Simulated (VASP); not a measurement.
# How long does r²SCAN take for K3Sr?

The system is a crystal of composition K3Sr. A run at the r²SCAN level (4 atoms, 5×5×5 k mesh) needed 18 min in VASP, with 1 MPI rank on an Intel Xeon Platinum 8375C (Ice Lake).

Cell: 4 atoms, space group I4/mmm, edges of 8.188 Å, angles of 134.4°, 134.4° and 66.5°, 68.97 Å³ per atom. Single points with forces and stress, computed with VASP 6.6.1. Settings: a 5×5×5 k mesh; no spin polarisation.

| Method | Basis | Gap (eV) | Pressure (GPa) | Wall time | Hardware |
| --- | --- | --- | --- | --- | --- |
| PBEsol | PAW (K_sv, Sr_sv), 500 eV | none | −0.2 | 2.0 min | 1 MPI rank, Intel Xeon Platinum 8259CL (Cascade Lake) |
| r²SCAN | PAW (K_sv, Sr_sv), 520 eV | none | 0.1 | 18 min | 1 MPI rank, Intel Xeon Platinum 8375C (Ice Lake) |

No ratio is drawn from the two times, since the runs differ in hardware and settings. The time of r²SCAN includes a first step with PBE, which took 2.3 min.

Each step of the r²SCAN run was launched with `mpirun -np 1 vasp_std > vasp.out`.

Times are wall-clock times, each measured once on a host shared with other jobs, which makes it rough. Results belong to these settings; their convergence is not shown here.
